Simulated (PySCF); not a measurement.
# The cost of calculations on C6H12ClFO

C6H12ClFO (SMILES COC(C)(CF)CCCl) has 21 atoms, and is taken here as neutral and with spin multiplicity 1. An NMR calculation at the B3LYP/pcSseg-1 level (220 basis functions) needed 34 s in PySCF, on 1 thread of an Arm Neoverse V2. Every run below took under a minute.

Neighbour distances include: C–Cl 1.79 Å, C–F 1.38 Å, C–O 1.40 to 1.42 Å, C–C 1.51 to 1.53 Å. NMR calculations, computed with PySCF 2.14.0 (with in-house routines). Settings: pcSseg-1 (220 functions); density fitting. Each one ran with 1 thread of an Arm Neoverse V2.
- B3LYP: 34 s; mean C shielding 123.7 ppm, mean H shielding 28.70 ppm, HOMO–LUMO gap 7.82 eV
- PBE0 (continuum solvent, dimethylsulfoxide): 35 s; mean C shielding 130.2 ppm, mean H shielding 28.47 ppm, HOMO–LUMO gap 8.28 eV

No cost ratio is given, since the runs differ in settings.

Each time is the wall time of a single run on a host shared with other jobs, which makes it rough. Results belong to these settings; their convergence is not shown here.
